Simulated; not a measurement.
CH6GeN: results and run times by method

CH6GeN has 9 atoms, and is taken here as neutral and with spin multiplicity 2. A run at the CCSD(T)/def2-TZVPP level (194 basis functions) finished in 30 s, on 8 threads of an Intel Xeon 6975P-C (Granite Rapids).

Neighbour distances include: Ge–C 2.00 Å, C–N 1.40 Å, Ge–H 1.53 to 1.54 Å, N–H 1.02 Å. Single points, computed with an electronic-structure code. Settings: unrestricted. Hardware for each run: 8 threads of an Intel Xeon 6975P-C (Granite Rapids).

Method     Basis                       Energy (hartree)  Correlation energy (hartree)  Wall time  Notes
BLYP-D4    def2-TZVPP (194 functions)  −2173.45303       –                             0.80 s
PBE-D4     def2-TZVPP (194 functions)  −2172.99167       –                             0.80 s
B97M-V     def2-TZVPP (194 functions)  −2173.03656       –                             2.2 s
r²SCAN-D4  def2-TZVPP (194 functions)  −2173.36845       –                             1.2 s
HF         STO-3G (34 functions)       −2146.35399       –                             0.10 s
B3LYP-D4   def2-TZVPP (194 functions)  −2173.49433       –                             1.1 s
PBE0-D4    def2-TZVPP (194 functions)  −2173.05788       –                             1.2 s
ωB97M-V    def2-TZVPP (194 functions)  −2173.25636       –                             2.8 s
B2PLYP     def2-TZVPP (194 functions)  −2172.97498       –                             1.7 s      11 frozen orbitals
MP2        def2-QZVPP (383 functions)  −2172.10897       −0.90559                      6.0 s      11 frozen orbitals
RPA@PBE    def2-TZVPP (194 functions)  −2172.14689       −1.04678                      1.8 s      11 frozen orbitals
CCSD(T)    def2-TZVPP (194 functions)  −2171.83558       −0.67902                      30 s       11 frozen orbitals

No ratio to PBE-D4/def2-TZVPP is drawn for the higher levels, because of different settings or searches for a lower state.

The CCSD(T)/def2-TZVPP run was launched with:
    dft run in.yaml --threads 8 --pin off --events-out ev --progress --plain --max-ram 19148MiB

Each time is the wall time of a single run on a shared host, where other jobs can slow it. The times of the program are those of a development build of December 2026. Unless noted, its times include a search for a lower state from other starts. The results hold for the settings shown, and need not be converged.
